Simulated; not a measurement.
# PdAl at 2 levels of theory: results, times and hardware

The system is a crystal of composition PdAl. A relaxation of cell and atoms at the r²SCAN level (8 atoms, 8×8×8 k mesh) finished in 68 s, on 1 thread of an Intel Xeon 6975P-C (Granite Rapids). Every run below took under five minutes.

Starting cell: 8 atoms, space group P2_13, edges of 4.866 Å, angles of 90°, 14.40 Å³ per atom. Relaxations of cell and atoms, computed with an electronic-structure code. Further output: fields on a grid. Settings: an 8×8×8 k mesh; no spin polarisation. Each run used 1 thread of an Intel Xeon 6975P-C (Granite Rapids).

| Method | Basis | Relaxed volume (Å³/atom) | Gap (eV) | Wall time |
| --- | --- | --- | --- | --- |
| PBE | PAW, 420 eV | 14.75 | none | 50 s |
| r²SCAN | PAW, 500 eV | 14.38 | none | 68 s |

No ratio is drawn from the two times, since the runs differ in settings.

The r²SCAN run was launched with `dft run input.yaml --threads 1 --pin off --max-ram 2560MiB --backend cpu --events-out ev --progress --plain --runs-dir out`.

Each time is the wall time of a single run on a host shared with other jobs, which makes it rough. The times of the program are those of a development build of December 2026. Results belong to these settings; their convergence is not shown here.
